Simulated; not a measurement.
# What HF and r²SCAN cost for CH3AlFSi

CH3AlFSi has 7 atoms, and is taken here as neutral and with spin multiplicity 2. A run at the r²SCAN-D4/def2-SVP level (79 basis functions) took 4.8 s, on 1 thread of an Intel Xeon Platinum 8259CL (Cascade Lake). Every run below took under ten seconds.

Neighbour distances include: Al–Si 2.45 Å, Al–F 1.66 Å, Si–C 1.90 Å, Al–C 2.07 Å. Single points, computed with an electronic-structure code. Settings: unrestricted. Each one ran with 1 thread of an Intel Xeon Platinum 8259CL (Cascade Lake).
- r²SCAN-D4 (def2-SVP, 79 functions; no search from other starts): 4.8 s; energy −671.26294 hartree
- HF (STO-3G, 31 functions): 1.1 s; energy −661.73133 hartree

No ratio is drawn from the two times, since the runs differ in settings.

The r²SCAN-D4/def2-SVP run was launched with `dft run input.yaml --threads 1 --pin off --max-ram 2610MiB --events-out events.jsonl --progress --plain --runs-dir runs`.

Times are wall-clock times, each measured once on a host shared with other jobs, which makes it rough. The times of the program are those of a development build of December 2026. Unless noted, its times include a search for a lower state from other starts. The results hold for the settings shown, and need not be converged.
